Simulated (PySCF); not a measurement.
# The cost of calculations on C6H8N2

C6H8N2 (SMILES [H]N=CC1C=C(N=C)C1) has 16 atoms, and is taken here as neutral and with spin multiplicity 1. An NMR calculation at the PBE0/pcSseg-1 level (176 basis functions) needed 52 s in PySCF, on 1 thread of an Arm Neoverse N1. Every run below took under five minutes.

Neighbour distances: C–N 1.25 to 1.36 Å, C–C 1.34 to 1.56 Å, N–H 1.02 Å, C–H 1.07 to 1.09 Å. NMR calculations with field gradients, run with PySCF 2.14.0 (with in-house routines). Settings: density fitting.

| Method | Basis | Mean C shielding (ppm) | Mean H shielding (ppm) | HOMO–LUMO gap (eV) | Wall time | Hardware | Notes |
| --- | --- | --- | --- | --- | --- | --- | --- |
| OLYP | MINI (48 functions) | 127.5 | 23.66 | 2.53 | 22 s | 1 thread, Intel Xeon Platinum 8259CL (Cascade Lake) | also a triplet excitation |
| PBE | pcSseg-1 (176 functions) | 64.2 | 25.61 | 3.15 | 62 s | 1 thread, Intel Xeon Platinum 8259CL (Cascade Lake) | also a triplet excitation |
| PBE0 | pcSseg-1 (176 functions) | 67.9 | 25.72 | 5.46 | 52 s | 1 thread, Arm Neoverse N1 | also fields on a grid |

No ratio to PBE/pcSseg-1 is drawn for PBE0/pcSseg-1, since the runs differ in hardware and settings.

Each time is the wall time of a single run on a shared host, where other jobs can slow it. The results hold for the settings shown, and need not be converged.
